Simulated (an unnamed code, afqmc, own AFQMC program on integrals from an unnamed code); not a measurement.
# The cost of calculations on C2H6AlO

C2H6AlO has 10 atoms, and is taken here as neutral and with spin multiplicity 2. A run at the CCSD(T)/def2-QZVPP level (421 basis functions) took 1.9 min in the unnamed code, on one NVIDIA H100 GPU and 1 thread of an AMD EPYC 7R13 (Zen 3).

Neighbour distances include: Al–O 1.72 Å, Al–C 1.99 Å, C–C 1.52 Å, O–H 0.96 Å. Single points, computed with the unnamed code. Settings: unrestricted. Each one ran with one NVIDIA H100 GPU and 1 thread of an AMD EPYC 7R13 (Zen 3).

| Method | Basis | Energy (hartree) | Correlation energy (hartree) | Wall time | Notes |
| --- | --- | --- | --- | --- | --- |
| PBE | def2-TZVP (166 functions) | −397.23308 | – | 1.9 s |  |
| r²SCAN | def2-TZVP (166 functions) | −397.45018 | – | 2.4 s |  |
| B3LYP | def2-TZVP (166 functions) | −397.59375 | – | 1.7 s |  |
| PBE0 | def2-TZVP (166 functions) | −397.26915 | – | 2.2 s |  |
| ωB97M-V | def2-TZVP (166 functions) | −397.47009 | – | 3.3 s |  |
| B2PLYP | def2-TZVP (166 functions) | −397.31601 | – | 2.4 s | 8 frozen orbitals |
| CCSD(T) | def2-TZVPP (219 functions) | −396.82371 | −0.71442 | 5.5 s | 8 frozen orbitals |
| CCSD(T) | def2-QZVPP (421 functions) | −396.88090 | −0.75678 | 1.9 min | 8 frozen orbitals |

No ratio to PBE/def2-TZVP is drawn for the higher levels, because of different settings or searches for a lower state.

The geometry is the same as above. Single point, computed with afqmc (an in-house AFQMC program). Settings: def2-SVP (90 functions); unrestricted; 23 correlated electrons; integrals made beforehand. AFQMC/CISD (phaseless, with the CISD trial state; statistical error 0.34 millihartree). Result: energy −396.42145 hartree.

The CCSD(T)/def2-QZVPP run was launched with `dft run in.yaml --threads 1 --pin off --events-out ev --progress --plain --max-ram 16896MiB --backend cuda --devices 0, --max-vram 18GiB`.

Each time is the wall time of a single run on a shared host, where other jobs can slow it. Other jobs may have used the GPU too. The unnamed code was a development build of December 2026, and later builds may differ in speed. Unless noted, its times include a search for a lower state from other starts. The results hold for the settings shown, and need not be converged.
